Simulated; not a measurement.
# How long does r²SCAN take for Sc2PtZn?

The system is a crystal of composition Sc2PtZn. A relaxation of cell and atoms at the r²SCAN level (4 atoms, 12×12×12 k mesh) finished in 86 s, on 1 thread of an Intel Xeon Platinum 8259CL (Cascade Lake). Every run below took under five minutes.

Starting cell: 4 atoms, space group Fm-3m, edges of 4.671 Å, angles of 60°, 18.01 Å³ per atom. Relaxations of cell and atoms, run with an electronic-structure code. Settings: a 12×12×12 k mesh; no spin polarisation.

| Method | Basis | Relaxed volume (Å³/atom) | Gap (eV) | Wall time | Hardware |
| --- | --- | --- | --- | --- | --- |
| PBE | PAW, 420 eV | 18.28 | none | 21 s | 1 thread, Intel Xeon Platinum 8559C (Emerald Rapids) |
| r²SCAN | PAW, 500 eV | 17.94 | none | 86 s | 1 thread, Intel Xeon Platinum 8259CL (Cascade Lake) |

No ratio is drawn from the two times, since the runs differ in hardware and settings.

The r²SCAN run was launched with `dft run input.yaml --threads 1 --pin off --max-ram 2560MiB --backend cpu --events-out ev --progress --plain --runs-dir out`.

Times are wall-clock times, each measured once on a host shared with other jobs, which makes it rough. The times of the program are those of a development build of December 2026. Results belong to these settings; their convergence is not shown here.
